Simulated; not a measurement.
# The cost of calculations on Mg11Zn5Si16P32

The system is a periodic cell of composition Mg11Zn5Si16P32. A run at the HSE06 level (64 atoms, 1×1×1 k mesh) took 3.4 min, on 7 threads of an Arm Neoverse V2.

Starting cell: 64 atoms, space group P1, edges of 11.230, 11.230 and 10.195 Å, angles of 90°, 20.09 Å³ per atom. Relaxation of the atoms and part of the cell, run with an electronic-structure code. Further output: populations. Settings: plane waves to 420 eV with PAW; a 1×1×1 shifted k mesh; no spin polarisation; symmetry off. PBEsol took 53 s on 7 threads of an Arm Neoverse V2. Result: relaxed volume 20.09 Å³/atom, gap 1.85 eV.

Another cell: 64 atoms, space group P1, edges of 11.157, 11.172 and 10.317 Å, angles of 90°, 20.09 Å³ per atom. Single point with forces, populations and analysis of states, computed with an electronic-structure code. Settings: plane waves to 420 eV with PAW; a 1×1×1 k mesh; no spin polarisation. HSE06 took 3.4 min on 7 threads of an Arm Neoverse V2. Result: gap 1.98 eV, largest force 0.469 eV/Å.

The HSE06 run was launched with `dft run in.yaml --threads 7 --pin off --max-ram 13300MiB --runs-dir r --events-out ev --progress --plain`.

Each time is the wall time of a single run on a host shared with other jobs, which makes it rough. The times of the program are those of a development build of December 2026. Gaps are read on the k mesh, which can miss the band edges. Results belong to these settings; their convergence is not shown here.
